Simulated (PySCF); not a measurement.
The cost of calculations on C7H8

C7H8 (SMILES CC#CC12CC1C2) has 15 atoms, and is taken here as neutral and with spin multiplicity 1. An NMR calculation at the PBE0/pcSseg-1 level (159 basis functions) needed 19 s in PySCF, on 1 thread of an Arm Neoverse V1. Every run below took under a minute.

Neighbour distances: C–C 1.20 to 1.50 Å, C–H 1.07 to 1.09 Å. NMR calculations, computed with PySCF 2.14.0 (with in-house routines). Settings: pcSseg-1 (159 functions); density fitting. Each one ran with 1 thread of an Arm Neoverse V1.

Method   Mean C shielding (ppm)  Mean H shielding (ppm)  HOMO–LUMO gap (eV)  Wall time  Notes
HCTH407  147.2                   30.12                   5.32                27 s
PBE0     149.4                   30.16                   7.33                19 s       also field gradients

No ratio is drawn from the two times, since the runs differ in settings.

Each time is the wall time of a single run on a shared host, where other jobs can slow it. Results belong to these settings; their convergence is not shown here.
